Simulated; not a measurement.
# What PBE and MP2 cost for Rh6

Rh6 has 6 atoms, and is taken here with a charge of +1 and with spin multiplicity 2. A run at the MP2/def2-TZVP level (240 basis functions) finished in 2.6 min, on 4 threads of an Arm Neoverse V1, building on an earlier run. Every run below took under five minutes.

Neighbour distances: Rh–Rh 2.39 to 3.42 Å. Single points, run with an electronic-structure code. Settings: unrestricted; no search from other starts. Hardware for each run: 4 threads of an Arm Neoverse V1.
- PBE-D4 (def2-TZVP, 240 functions; core potential; started from an earlier run; also forces): 77 s; energy −663.44232 hartree
- r²SCAN-D4 (def2-TZVP, 240 functions; core potential; started from an earlier run): 3.0 min; energy −663.47955 hartree
- HF (STO-3G, 162 functions): 4.0 min; energy −27838.71402 hartree
- CAM-B3LYP-D4 (def2-TZVP, 240 functions; core potential; started from an earlier run): 3.6 min; energy −662.81195 hartree
- PBE0-D4 (def2-TZVP, 240 functions; core potential; started from an earlier run): 3.6 min; energy −663.07047 hartree
- MP2 (def2-TZVP, 240 functions; no frozen orbitals; core potential; started from an earlier run): 2.6 min; energy −660.83393 hartree, correlation energy −2.70258 hartree

No ratio to PBE-D4/def2-TZVP is drawn for the higher levels, since the runs differ in settings. ⟨S²⟩ of the unrestricted determinant reaches 9.69, against 0.75 for a pure spin state.

The MP2/def2-TZVP run was launched with `dft run in.yaml --threads 4 --pin off --events-out ev --progress --plain --max-ram 4787MiB`.

Each time is the wall time of a single run on a host shared with other jobs, which makes it rough. The program was a development build of December 2026, and later builds may differ in speed. The results hold for the settings shown, and need not be converged.
